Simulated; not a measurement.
ZnSiSO: results and run times by method

ZnSiSO (SMILES O1[Si][Zn][S]1) has 4 atoms, and is taken here as neutral and with spin multiplicity 1. A run at the r²SCAN-D4/def2-SVP level (81 basis functions) finished in 4.5 s, on 1 thread of an Intel Xeon at 2.5 GHz (Skylake/Cascade Lake).

Neighbour distances: Zn–S 2.60 Å, Zn–Si 2.42 Å, S–O 1.69 Å, Si–O 1.58 Å. Single points, computed with an electronic-structure code. Hardware for each run: 1 thread of an Intel Xeon at 2.5 GHz (Skylake/Cascade Lake).

Method     Basis                    Energy (hartree)  Wall time  Notes
r²SCAN-D4  def2-SVP (81 functions)  −2541.61647       4.5 s      no search from other starts
HF         STO-3G (41 functions)    −2509.82978       6.9 s

No ratio is drawn from the two times, since the runs differ in settings.

The r²SCAN-D4/def2-SVP run was launched with:
    dft run input.yaml --threads 1 --pin off --max-ram 2610MiB --events-out events.jsonl --progress --plain --runs-dir runs

Each time is the wall time of a single run on a shared host, where other jobs can slow it. The times of the program are those of a development build of December 2026. Unless noted, its times include a search for a lower state from other starts. Results belong to these settings; their convergence is not shown here.
